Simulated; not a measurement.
# NaYbS2: results and run times by method

The system is a crystal of composition NaYbS2. A relaxation at fixed volume at the r²SCAN-D4+U level (4 atoms, 8×8×8 k mesh) finished in 63 s, on 4 threads of an Arm Neoverse V1, building on an earlier run.

Starting cell: 4 atoms, space group R-3m, edges of 6.951 Å, angles of 32.9°, 22.07 Å³ per atom. Relaxations at fixed volume, computed with an electronic-structure code. Further output: populations. Settings: an 8×8×8 k mesh; spin-polarised; started from an earlier run. Hardware for each run: 4 threads of an Arm Neoverse V1.

| Method | Basis | Gap (eV) | Net moment (μB) | Wall time | Notes |
| --- | --- | --- | --- | --- | --- |
| PBEsol+U | PAW, 420 eV | 0.02 | 1.00 | 29 s | U = 6 eV on Yb |
| RPBE+U | PAW, 420 eV | 0.15 | 1.00 | 40 s | U = 6 eV on Yb |
| r²SCAN-D4+U | PAW, 500 eV | 0.63 | 1.00 | 63 s | U = 4 eV on Yb |

No ratio to PBEsol+U is drawn for r²SCAN-D4+U, since the runs differ in settings.

The r²SCAN-D4+U run was launched with `dft run input.yaml --threads 4 --pin off --max-ram 6144MiB --backend cpu --events-out ev --progress --plain --runs-dir out`.

Times are wall-clock times, each measured once on a host shared with other jobs, which makes it rough. The times of the program are those of a development build of December 2026. Gaps are read on the k mesh, which can miss the band edges. The results hold for the settings shown, and need not be converged.
